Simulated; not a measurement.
# What PBE and PBE0 cost for C12H18Si2

C12H18Si2 has 32 atoms, and is taken here with a charge of +1 and with spin multiplicity 2. A run at the PBE0-D4/def2-SVP level (294 basis functions) needed 24 s, on 4 threads of an Arm Neoverse V1.

Neighbour distances: Si–C 1.88 to 1.91 Å, C–C 1.37 to 1.47 Å, C–H 1.10 to 1.11 Å. Single points, computed with an electronic-structure code. Settings: unrestricted. Each run used 4 threads of an Arm Neoverse V1.

| Method | Basis | Energy (hartree) | Wall time | Notes |
| --- | --- | --- | --- | --- |
| LDA | def2-mTZVP (326 functions) | −1040.27685 | 18 s |  |
| PBE-D4 | def2-SVP (294 functions) | −1045.43071 | 13 s | no search from other starts; started from an earlier run |
| PBE0-D4 | def2-SVP (294 functions) | −1045.54970 | 24 s | no search from other starts |

No ratio to PBE-D4/def2-SVP is drawn for PBE0-D4/def2-SVP, since the runs differ in settings.

The PBE0-D4/def2-SVP run was launched with `dft run in.yaml --threads 4 --pin off --events-out ev --progress --plain --max-ram 6963MiB`.

Each time is the wall time of a single run on a shared host, where other jobs can slow it. The program was a development build of December 2026, and later builds may differ in speed. Unless noted, its times include a search for a lower state from other starts. The results hold for the settings shown, and need not be converged.
